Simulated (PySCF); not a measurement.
What BP86 and PBE0 cost for C4H6NO3S

C4H6NO3S (SMILES [H]N=CC1CC1S(=O)(=O)[O-]) has 15 atoms, and is taken here with a charge of −1 and with spin multiplicity 1. An NMR calculation at the PBE0/pcSseg-1 level (190 basis functions) needed 63 s in PySCF, on 1 thread of an Arm Neoverse N1. Every run below took under five minutes.

Neighbour distances include: S–O 1.46 Å, C–S 1.83 Å, C–N 1.26 Å, C–C 1.47 to 1.51 Å. NMR calculations with field gradients, run with PySCF 2.14.0 (with in-house routines). Settings: density fitting.

Method  Basis                     Mean C shielding (ppm)  Mean H shielding (ppm)  HOMO–LUMO gap (eV)  Wall time  Hardware                   Notes
BP86    6-311G** (206 functions)  116.0                   28.20                   3.66                44 s       1 thread, Arm Neoverse V2  also a triplet excitation
PBE0    pcSseg-1 (190 functions)  117.6                   27.80                   6.24                63 s       1 thread, Arm Neoverse N1  also fields on a grid

No cost ratio is given, since the runs differ in hardware and settings.

Times are wall-clock times, each measured once on a host shared with other jobs, which makes it rough. The results hold for the settings shown, and need not be converged.
